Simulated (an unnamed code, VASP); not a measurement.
# The cost of calculations on CaSn

The system is a crystal of composition CaSn. A run at the r²SCAN level (2 atoms, 10×10×10 k mesh) took 1.8 min in VASP, with 1 MPI rank on an Intel Xeon Platinum 8488C (Sapphire Rapids).

Starting cell: 2 atoms, space group Pm-3m, edges of 3.953 Å, angles of 90°, 30.87 Å³ per atom. Relaxation of cell and atoms, computed with the unnamed code. Settings: plane waves to 420 eV with PAW; a 14×14×14 k mesh; no spin polarisation; PBE. Result: relaxed volume 28.97 Å³/atom, no gap.

Another cell: 2 atoms, space group Pm-3m, edges of 3.528 Å, angles of 90°, 21.97 Å³ per atom. Single point with fields on a grid, computed with VASP 6.6.1. Settings: plane waves to 550 eV with PAW (Ca_sv, Sn_d); a 10×10×10 k mesh; no spin polarisation. r²SCAN took 1.8 min with 1 MPI rank on an Intel Xeon Platinum 8488C (Sapphire Rapids). Result: no gap, pressure 18.9 GPa.

The time of r²SCAN includes a first step with PBE, which took 20 s. A busy host probably lengthened the run of r²SCAN.

Each step of the r²SCAN run was launched with `mpirun -np 1 vasp_std > vasp.out`.

Times are wall-clock times, each measured once on a shared host, where other jobs can slow it. The results hold for the settings shown, and need not be converged.
